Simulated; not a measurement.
# The cost of calculations on ScAl7N8

The system is a crystal of composition ScAl7N8. A relaxation of cell and atoms at the r²SCAN level (16 atoms, 4×4×4 k mesh) needed 22 s, on 8 threads of an Intel Xeon 6975P-C (Granite Rapids). Every run below took under a minute.

Starting cell: 16 atoms, space group Cm, edges of 5.937, 5.937 and 6.334 Å, angles of 105.5°, 105.5° and 115.5°, 10.90 Å³ per atom. Relaxations of cell and atoms, run with an electronic-structure code. Settings: a 4×4×4 k mesh; no spin polarisation. Each one ran with 8 threads of an Intel Xeon 6975P-C (Granite Rapids).
- LDA (plane waves to 420 eV with PAW (an earlier set)): 10 s; relaxed volume 10.63 Å³/atom, gap 4.21 eV
- PBE (plane waves to 420 eV with PAW (an earlier set)): 9.0 s; relaxed volume 11.10 Å³/atom, gap 3.88 eV
- r²SCAN (plane waves to 500 eV with PAW (an earlier set)): 22 s; relaxed volume 10.87 Å³/atom, gap 4.64 eV

No ratio to PBE is drawn for r²SCAN, since the runs differ in settings.

The r²SCAN run was launched with `dft run input.yaml --threads 8 --pin off --max-ram 24576MiB --backend cpu --events-out ev --progress --plain --runs-dir out`.

Times are wall-clock times, each measured once on a host shared with other jobs, which makes it rough. The program was a development build of December 2026, and later builds may differ in speed. Gaps are read on the k mesh, which can miss the band edges. The results hold for the settings shown, and need not be converged.
